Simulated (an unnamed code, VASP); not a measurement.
# How long does HSE06 take for Li10F10?

The system is a slab of composition Li10F10. A run at the HSE06 level (20 atoms, 4×4×1 k mesh) took 15 s in the unnamed code, on one NVIDIA GB300 GPU and 8 threads of an Arm Neoverse V2.

Cell: 20 atoms, edges of 2.834, 2.834 and 31.034 Å, angles of 90°. Single point with forces, populations and analysis of states, run with the unnamed code. Settings: plane waves to 420 eV with PAW; a 4×4×1 k mesh; no spin polarisation. HSE06 took 15 s on one NVIDIA GB300 GPU and 8 threads of an Arm Neoverse V2. Result: gap 8.61 eV, largest force 0.016 eV/Å.

The cell is the same as above. Single point with forces and stress, computed with VASP 6.6.1. Settings: plane waves to 650 eV with PAW (F, Li_sv); a 6×6×1 k mesh; no spin polarisation. PBEsol result: gap 6.96 eV, largest force 0.018 eV/Å.

The HSE06 run was launched with `dft run in.yaml --threads 8 --pin off --max-ram 118750MiB --runs-dir r --events-out ev --progress --plain --backend cuda --devices 0,`.

Times are wall-clock times, each measured once on a shared host, where other jobs can slow it. Other jobs may have used the GPU too. The unnamed code was a development build of December 2026, and later builds may differ in speed. Gaps lie between the cell's highest filled and lowest empty level on the k mesh. The results hold for the settings shown, and need not be converged.
